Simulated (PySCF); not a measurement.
# C7H6ClF: results and run times by method

C7H6ClF (SMILES FCc1ccccc1Cl) has 15 atoms, and is taken here as neutral and with spin multiplicity 1. An NMR calculation at the PBE0/pcSseg-1 level (190 basis functions) took 35 s in PySCF, on 1 thread of an Intel Xeon Platinum 8488C (Sapphire Rapids).

Neighbour distances: C–Cl 1.73 Å, C–F 1.37 Å, C–C 1.38 to 1.50 Å, C–H 1.08 to 1.10 Å. NMR calculations, computed with PySCF 2.14.0 (with in-house routines). Settings: density fitting.

| Method | Basis | Mean C shielding (ppm) | Mean H shielding (ppm) | HOMO–LUMO gap (eV) | Wall time | Hardware | Notes |
| --- | --- | --- | --- | --- | --- | --- | --- |
| HCTH407 | 6-311G** (206 functions) | 64.9 | 25.11 | 4.83 | 99 s | 1 thread, Intel Xeon at 2.5 GHz |  |
| PBE0 | pcSseg-1 (190 functions) | 58.3 | 24.64 | 6.69 | 35 s | 1 thread, Intel Xeon Platinum 8488C (Sapphire Rapids) | also field gradients |
| WP04 | pcSseg-1 (190 functions) | 45.7 | 25.17 | 5.73 | 90 s | 1 thread, Intel Xeon at 2.5 GHz | also field gradients and fields on a grid |

No ratio to HCTH407/6-311G** is drawn for PBE0/pcSseg-1 or WP04/pcSseg-1, since the runs differ in hardware or settings.

Each time is the wall time of a single run on a host shared with other jobs, which makes it rough. The results hold for the settings shown, and need not be converged.
